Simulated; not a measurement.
# Al2Cl2F4 at 2 levels of theory: results, times and hardware

Al2Cl2F4 (SMILES [F][Al-]1([F])[Cl+][Al-]([F])([F])[Cl+]1) has 8 atoms, and is taken here as neutral and with spin multiplicity 3, which need not be its ground state. A run at the PBE0-D3(BJ)-ATM/cc-pVTZ level (256 basis functions) finished in 71 s, on 4 threads of an Arm Neoverse V1.

Neighbour distances: Al–Cl 2.25 Å, Al–F 1.63 Å. Single points with forces, run with an electronic-structure code. Settings: unrestricted. Each one ran with 4 threads of an Arm Neoverse V1.
- RPBE-D3(BJ)-ATM (cc-pVDZ, 128 functions): 20 s; energy −1804.68298 hartree
- PBE0-D3(BJ)-ATM (cc-pVTZ, 256 functions): 71 s; energy −1804.12260 hartree

No cost ratio is given, since the runs differ in settings.

The PBE0-D3(BJ)-ATM/cc-pVTZ run was launched with `dft run in.yaml --threads 4 --pin off --events-out ev --progress --plain --max-ram 11315MiB`.

Times are wall-clock times, each measured once on a shared host, where other jobs can slow it. The program was a development build of December 2026, and later builds may differ in speed. Unless noted, its times include a search for a lower state from other starts. Results belong to these settings; their convergence is not shown here.
